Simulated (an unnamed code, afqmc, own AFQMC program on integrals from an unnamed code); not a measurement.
# How long does CCSD(T) take for B2SiH?

B2SiH has 4 atoms, and is taken here as neutral and with spin multiplicity 6, which need not be its ground state. A run at the CCSD(T)/def2-QZVPP level (214 basis functions) took 82 s in the unnamed code, on 4 threads of an Arm Neoverse N1.

Neighbour distances: B–Si 2.00 Å, B–B 1.58 Å, B–H 1.21 Å. Single points, run with the unnamed code.

| Method | Basis | Energy (hartree) | Correlation energy (hartree) | Wall time | Hardware | Notes |
| --- | --- | --- | --- | --- | --- | --- |
| BLYP | cc-pVDZ (51 functions) | −339.44715 | – | 3.1 s | 1 thread, Arm Neoverse V2 | unrestricted |
| PBE | cc-pVDZ (51 functions) | −339.24884 | – | 3.0 s | 1 thread, Arm Neoverse V2 | unrestricted |
| r²SCAN | cc-pVDZ (51 functions) | −339.43059 | – | 7.5 s | 1 thread, Arm Neoverse V2 | unrestricted |
| HF | cc-pVDZ (51 functions) | −338.64986 | – | 1.3 s | 1 thread, Arm Neoverse V2 | unrestricted |
| B3LYP | cc-pVDZ (51 functions) | −339.49756 | – | 1.8 s | 1 thread, Arm Neoverse V2 | unrestricted |
| PBE0 | cc-pVDZ (51 functions) | −339.29022 | – | 1.7 s | 1 thread, Arm Neoverse V2 | unrestricted |
| ωB97M-V | cc-pVDZ (51 functions) | −339.42032 | – | 7.5 s | 1 thread, Arm Neoverse V2 | unrestricted |
| B2PLYP | cc-pVDZ (51 functions) | −339.28721 | – | 2.1 s | 1 thread, Arm Neoverse V2 | 7 frozen orbitals; unrestricted |
| MP2 | def2-QZVPP (214 functions) | −338.87873 | −0.20597 | 24 s | 1 thread, Intel Xeon Platinum 8375C (Ice Lake) | 7 frozen orbitals; unrestricted |
| RPA@PBE | cc-pVDZ (51 functions) | −338.96937 | −0.34685 | 4.5 s | 1 thread, Arm Neoverse V2 | 7 frozen orbitals; unrestricted |
| SC-NEVPT2(11,11) | cc-pVDZ (51 functions) | −338.80716 | – | 12 s | 1 thread, Arm Neoverse V2 | frozen core; restricted open-shell |
| CCSD(T) | cc-pVDZ (51 functions) | −338.85220 | −0.20234 | 5.5 s | 1 thread, Arm Neoverse V2 | 7 frozen orbitals; unrestricted |
| CCSD(T) | cc-pVTZ (108 functions) | −338.90878 | −0.24205 | 13 s | 1 × NVIDIA H100 + 2 threads, AMD EPYC 7R13 (Zen 3) | 7 frozen orbitals; unrestricted; also forces |
| CCSD(T) | def2-QZVPP (214 functions) | −338.92589 | −0.25314 | 82 s | 4 threads, Arm Neoverse N1 | 7 frozen orbitals; unrestricted |
| CCSDT(Q) | cc-pVDZ (51 functions) | −338.85457 | −0.20470 | 36 s | 1 thread, Arm Neoverse V2 | 7 frozen orbitals; unrestricted |

No ratio to PBE/cc-pVDZ is drawn for the higher levels, because of different hardware or settings or searches for a lower state. CCSDT(Q)/cc-pVDZ lies 2.37 millihartree below CCSD(T)/cc-pVDZ.

The geometry is the same as above. Single point, computed with afqmc (an in-house AFQMC program). Settings: cc-pVDZ (51 functions); unrestricted; 11 correlated electrons; integrals made beforehand. AFQMC/CISD (phaseless, with the CISD trial state; statistical error 0.51 millihartree) result: energy −338.85398 hartree.

The CCSD(T)/def2-QZVPP run was launched with `dft run in.yaml --threads 4 --pin off --events-out ev --progress --plain --max-ram 9574MiB`.

Each time is the wall time of a single run on a host shared with other jobs, which makes it rough. Other jobs may have used the GPU too. The times of the unnamed code are those of a development build of December 2026. Unless noted, its times include a search for a lower state from other starts. The results hold for the settings shown, and need not be converged.
